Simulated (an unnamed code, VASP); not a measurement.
# How long does HSE06 take for Hf2CO2?

The system is a sheet of composition Hf2CO2. A run at the HSE06 level (5 atoms, 6×6×1 k mesh) needed 44 s in the unnamed code, on 3 threads of an Intel Xeon at 2.3 GHz.

Cell: 5 atoms, edges of 3.230, 3.230 and 20.600 Å, angles of 90°, 90° and 120°. Single points with fields on a grid, computed with the unnamed code. Settings: no spin polarisation. Each run used 3 threads of an Intel Xeon at 2.3 GHz.

| Method | Basis | k mesh | Gap (eV) | Largest force (eV/Å) | Wall time | Notes |
| --- | --- | --- | --- | --- | --- | --- |
| PBEsol | PAW (an earlier set), 420 eV | 12×12×1 | 0.90 | 0.044 | 7.9 s | also forces |
| r²SCAN | PAW (an earlier set), 500 eV | 12×12×1 | 1.24 | 0.276 | 15 s | also forces |
| HSE06 | PAW (an earlier set), 420 eV | 6×6×1 | 1.71 | – | 44 s |  |
| PBE0 | PAW (an earlier set), 420 eV | 6×6×1 | 2.39 | – | 47 s |  |

No ratio to PBEsol is drawn for r²SCAN, HSE06 or PBE0, since the runs differ in settings.

The cell is the same as above. Single points with forces and stress, computed with VASP 6.6.1. Settings: no spin polarisation.

| Method | Basis | k mesh | Gap (eV) | Largest force (eV/Å) |
| --- | --- | --- | --- | --- |
| PBEsol | PAW (C, Hf_pv, O), 520 eV | 12×12×1 | 0.93 | 0.151 |
| r²SCAN | PAW (C, Hf_pv, O), 580 eV | 12×12×1 | 1.29 | 0.361 |
| PBE0 | PAW (C, Hf_pv, O), 520 eV | 6×6×1 | 2.43 | 0.368 |

Another structure of this composition, at the start: 5 atoms, edges of 3.250, 3.250 and 18.580 Å, angles of 90°, 90° and 120°. Relaxations of the atoms and part of the cell, computed with the unnamed code. Settings: a 12×12×1 k mesh; no spin polarisation. Each one ran with 2 threads of an Intel Xeon 6975P-C (Granite Rapids).

| Method | Basis | Gap (eV) | Wall time | Notes |
| --- | --- | --- | --- | --- |
| PBE-D4 | PAW (an earlier set), 420 eV | 0.98 | 57 s |  |
| r²SCAN | PAW (an earlier set), 500 eV | 1.27 | 97 s | also fields on a grid |

No ratio is drawn from the two times, since the runs differ in settings.

The HSE06 run was launched with `dft run input.yaml --threads 3 --pin off --max-ram 7168MiB --backend cpu --events-out ev --progress --plain --runs-dir out`.

Each time is the wall time of a single run on a shared host, where other jobs can slow it. The times of the unnamed code are those of a development build of December 2026. Gaps are read on the k mesh, which can miss the band edges. The results hold for the settings shown, and need not be converged.
